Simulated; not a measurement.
# How long does HSE06 take for CsPb2Cl5?

The system is a crystal of composition CsPb2Cl5. A run at the HSE06 level (16 atoms, 4×4×4 k mesh) took 6.7 min, on one NVIDIA H100 GPU and 2 threads of an AMD EPYC 7R13 (Zen 3). Every run below took under ten minutes.

Cell: 16 atoms, space group I4/mcm, edges of 9.464 Å, angles of 129°, 129° and 75°, 31.14 Å³ per atom. Single points with forces, stress and bands on a path, run with an electronic-structure code. Settings: a 4×4×4 k mesh; no spin polarisation. Hardware for each run: one NVIDIA H100 GPU and 2 threads of an AMD EPYC 7R13 (Zen 3).

| Method | Basis | Gap (eV) | Pressure (GPa) | Largest force (eV/Å) | Wall time | Notes |
| --- | --- | --- | --- | --- | --- | --- |
| PBE | PAW, 420 eV | 3.83 | 1.0 | 0.077 | 9.3 s |  |
| r²SCAN | PAW, 500 eV | 4.26 | 0.0 | 0.003 | 14 s |  |
| HSE06 | PAW, 420 eV | 4.82 | 0.3 | 0.072 | 6.7 min |  |
| PBE0 | PAW, 420 eV | 5.52 | 0.2 | 0.072 | 6.2 min | also fields on a grid |

No ratio to PBE is drawn for r²SCAN, HSE06 or PBE0, since the runs differ in settings. The gap is 0.99 eV wider with HSE06 than with PBE.

Starting cell: 16 atoms, space group I4/mcm, edges of 9.684 Å, angles of 129.7°, 129.7° and 73.9°, 32.77 Å³ per atom. Relaxation of cell and atoms, run with an electronic-structure code. Settings: plane waves to 500 eV with PAW; a 4×4×4 k mesh; no spin polarisation. r²SCAN took 54 s on one NVIDIA H100 GPU and 2 threads of an AMD EPYC 7R13 (Zen 3). Result: relaxed volume 31.14 Å³/atom, gap 4.26 eV.

Times are wall-clock times, each measured once on a shared host, where other jobs can slow it. Other jobs may have used the GPU too. The program was a development build of December 2026, and later builds may differ in speed. Gaps are read on the k mesh, which can miss the band edges. The results hold for the settings shown, and need not be converged.
